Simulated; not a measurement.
# CH6O3SZr at 2 levels of theory: results, times and hardware

CH6O3SZr has 12 atoms, and is taken here as neutral and with spin multiplicity 1. A run at the CCSD(T)/def2-SVP level (135 basis functions) took 63 s, on 2 threads of an Arm Neoverse V1. Every run below took under five minutes.

Neighbour distances include: Zr–S 2.44 Å, Zr–O 1.93 to 2.32 Å, Zr–C 2.20 Å, C–S 1.82 Å. Single points, run with an electronic-structure code. Settings: core potential. Hardware for each run: 2 threads of an Arm Neoverse V1.

| Method | Basis | Energy (hartree) | Correlation energy (hartree) | Wall time | Notes |
| --- | --- | --- | --- | --- | --- |
| MP2 | def2-TZVPP (306 functions) | −711.78451 | −1.45139 | 13 s | 9 frozen orbitals |
| CCSD(T) | def2-SVP (135 functions) | −711.02374 | −1.16968 | 63 s | 9 frozen orbitals |

No cost ratio is given, since the runs differ in settings.

The CCSD(T)/def2-SVP run was launched with `dft run input.yaml --threads 2 --pin off --max-ram 6090MiB --events-out events.jsonl --progress --plain --runs-dir runs`.

Each time is the wall time of a single run on a host shared with other jobs, which makes it rough. The program was a development build of December 2026, and later builds may differ in speed. Unless noted, its times include a search for a lower state from other starts. The results hold for the settings shown, and need not be converged.
